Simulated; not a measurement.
# COP: results and run times by method

COP (SMILES [C]#P=O) has 3 atoms, and is taken here as neutral and with spin multiplicity 2. A geometry optimisation at the PBE0/def2-TZVP level (99 basis functions) finished in 56 s, on 1 thread of an AMD EPYC 7R43 (Zen 3). Every run below took under a minute.

Neighbour distances: P–O 1.46 Å, C–P 1.63 Å. Single points, computed with an electronic-structure code. Settings: unrestricted. Each run used 2 threads of an Arm Neoverse V1.

| Method | Basis | Energy (hartree) | Wall time | Notes |
| --- | --- | --- | --- | --- |
| r²SCAN-D4 | def2-SVP (46 functions) | −454.19400 | 1.2 s | no search from other starts |
| HF | STO-3G (19 functions) | −447.89718 | 0.44 s |  |

No cost ratio is given, since the runs differ in settings. ⟨S²⟩ of the unrestricted determinant reaches 1.59, against 0.75 for a pure spin state.

Neighbour distances at the start: P–O 1.46 Å, C–P 1.63 Å. Geometry optimisation, run with an electronic-structure code. Settings: def2-TZVP (99 functions); unrestricted. PBE0 took 56 s on 1 thread of an AMD EPYC 7R43 (Zen 3). Result: energy −454.28554 hartree, dipole 0.84 D.

The PBE0/def2-TZVP run was launched with `dft run in.yaml --threads 1 --pin off --events-out ev --progress --plain --max-ram 2176MiB`.

Each time is the wall time of a single run on a shared host, where other jobs can slow it. The times of the program are those of a development build of December 2026. Unless noted, its times include a search for a lower state from other starts. Results belong to these settings; their convergence is not shown here.
